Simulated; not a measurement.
# CHBO2 at 2 levels of theory: results, times and hardware

CHBO2 (SMILES O=C1BO1) has 5 atoms, and is taken here as neutral and with spin multiplicity 1. A run at the r²SCAN-D4/def2-SVP level (61 basis functions) took 1.1 s, on 1 thread of an Arm Neoverse V2. Every run below took under ten seconds.

Neighbour distances: C–O 1.18 to 1.39 Å, B–O 1.37 Å, B–C 1.47 Å, B–H 1.15 Å. Single points, run with an electronic-structure code. Each one ran with 1 thread of an Arm Neoverse V2.

| Method | Basis | Energy (hartree) | Wall time | Notes |
| --- | --- | --- | --- | --- |
| r²SCAN-D4 | def2-SVP (61 functions) | −213.70608 | 1.1 s | no search from other starts |
| HF | STO-3G (21 functions) | −209.99557 | 0.10 s |  |

No ratio is drawn from the two times, since the runs differ in settings.

The r²SCAN-D4/def2-SVP run was launched with `dft run input.yaml --threads 1 --pin off --max-ram 2610MiB --events-out events.jsonl --progress --plain --runs-dir runs`.

Each time is the wall time of a single run on a host shared with other jobs, which makes it rough. The times of the program are those of a development build of December 2026. Unless noted, its times include a search for a lower state from other starts. Results belong to these settings; their convergence is not shown here.
